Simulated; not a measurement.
AgTlF3 at 2 levels of theory: results, times and hardware

The system is a crystal of composition AgTlF3. A run at the r²SCAN level (10 atoms, 8×8×8 k mesh) needed 2.8 min, on 1 thread of an Intel Xeon 6975P-C (Granite Rapids). Every run below took under five minutes.

Cell: 10 atoms, space group I4/mcm, edges of 6.258 Å, angles of 120.1°, 120.1° and 89.9°, 17.32 Å³ per atom. Single points with forces, stress, bands on a path, DOS, Bader charges, populations and fields on a grid, run with an electronic-structure code. Settings: an 8×8×8 k mesh; no spin polarisation. Hardware for each run: 1 thread of an Intel Xeon 6975P-C (Granite Rapids).

Method  Basis        Gap (eV)  Pressure (GPa)  Largest force (eV/Å)  Wall time
PBE     PAW, 420 eV  none      0.0             0.004                 2.0 min
r²SCAN  PAW, 500 eV  none      −3.4            0.026                 2.8 min

No cost ratio is given, since the runs differ in settings.

The r²SCAN run was launched with:
    dft run input.yaml --threads 1 --pin off --max-ram 2560MiB --backend cpu --events-out ev --progress --plain --runs-dir out

Each time is the wall time of a single run on a shared host, where other jobs can slow it. The program was a development build of December 2026, and later builds may differ in speed. The results hold for the settings shown, and need not be converged.
